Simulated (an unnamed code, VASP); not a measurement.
# Timings for Ti2O: PBE, HSE06 and more

The system is a crystal of composition Ti2O. A relaxation of cell and atoms at the HSE06 level (3 atoms, 6×6×4 k mesh) needed 1.8 min in the unnamed code, on one NVIDIA H100 GPU and 2 threads of an AMD EPYC 7R13 (Zen 3).

Starting cell: 3 atoms, space group P-3m1, edges of 2.919, 2.919 and 4.713 Å, angles of 90°, 90° and 120°, 11.60 Å³ per atom. Relaxations of cell and atoms, computed with the unnamed code. Settings: no spin polarisation.

| Method | Basis | k mesh | Relaxed volume (Å³/atom) | Gap (eV) | Wall time | Hardware | Notes |
| --- | --- | --- | --- | --- | --- | --- | --- |
| PBE-D4 | PAW, 420 eV | 10×10×6 | 12.12 | none | 29 s | 2 threads, Intel Xeon at 2.5 GHz (Skylake/Cascade Lake) |  |
| revPBE | PAW, 420 eV | 10×10×6 | 12.52 | none | 33 s | 2 threads, Intel Xeon at 2.5 GHz (Skylake/Cascade Lake) |  |
| r²SCAN | PAW, 500 eV | 10×10×6 | 12.11 | none | 22 s | 2 threads, Arm Neoverse V1 |  |
| HSE06 | PAW, 420 eV | 6×6×4 | 11.92 | none | 1.8 min | 1 × NVIDIA H100 + 2 threads, AMD EPYC 7R13 (Zen 3) | also fields on a grid |
| PBE0 | PAW, 420 eV | 6×6×4 | 11.90 | none | 1.9 min | 1 × NVIDIA H100 + 2 threads, AMD EPYC 7R13 (Zen 3) |  |

No ratio to PBE-D4 is drawn for r²SCAN, HSE06 or PBE0, since the runs differ in hardware and settings.

The cell is the same as at the start above. Single points with forces and stress, computed with VASP 6.6.1. Settings: plane waves to 520 eV with PAW (O, Ti_sv); no spin polarisation.

| Method | k mesh | Gap (eV) | Pressure (GPa) | Largest force (eV/Å) | Hardware | Notes |
| --- | --- | --- | --- | --- | --- | --- |
| PBEsol | 18×18×10 | none | 4.7 | 1.281 | 1 MPI rank, Intel Xeon Platinum 8259CL (Cascade Lake) |  |
| r²SCAN | 18×18×10 | none | 10.1 | 1.008 | 1 MPI rank, Intel Xeon Platinum 8259CL (Cascade Lake) |  |
| HF | 5×5×3 | none | 11.6 | 0.740 | 1 MPI rank, Intel Xeon Platinum 8375C (Ice Lake) | also fields on a grid |
| PBE0 | 5×5×3 | none | 5.8 | 0.738 | 1 MPI rank, Intel Xeon Platinum 8375C (Ice Lake) |  |

The forces show that the atoms are well away from equilibrium.

Each step of the PBE0 (VASP) run was launched with `mpirun -np 1 vasp_std > vasp.out`.

Times are wall-clock times, each measured once on a shared host, where other jobs can slow it. Other jobs may have used the GPU too. The times of the unnamed code are those of a development build of December 2026. The 5×5×3 mesh is coarse. Results belong to these settings; their convergence is not shown here.
